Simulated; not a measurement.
# What PBEsol and r²SCAN cost for Zn3AlN4

The system is a crystal of composition Zn3AlN4. A relaxation of cell and atoms at the r²SCAN level (8 atoms, 8×8×8 k mesh) took 2.6 min, on 2 threads of a virtual AMD Turin (Zen 5). Every run below took under five minutes.

Starting cell: 8 atoms, space group P-43m, edges of 4.465 Å, angles of 90°, 11.13 Å³ per atom. Relaxation of cell and atoms, run with an electronic-structure code. Further output: populations. Settings: plane waves to 500 eV with PAW; an 8×8×8 k mesh; spin-polarised. r²SCAN took 2.6 min on 2 threads of a virtual AMD Turin (Zen 5). Result: relaxed volume 11.37 Å³/atom, no gap.

Starting cell: 8 atoms, space group P-43m, edges of 4.468 Å, angles of 90°, 11.15 Å³ per atom. Relaxation of cell and atoms, run with an electronic-structure code. Settings: plane waves to 420 eV with PAW; an 8×8×8 k mesh; no spin polarisation. PBEsol took 15 s on 2 threads of an Intel Xeon 6975P-C (Granite Rapids). Result: relaxed volume 11.29 Å³/atom, no gap.

The r²SCAN run was launched with `dft run input.yaml --threads 2 --pin off --max-ram 5120MiB --backend cpu --events-out ev --progress --plain --runs-dir out`.

Times are wall-clock times, each measured once on a shared host, where other jobs can slow it. The times of the program are those of a development build of December 2026. With spin, its times can include a search for a lower state. Some runs may not have reached the lowest state. Results belong to these settings; their convergence is not shown here.
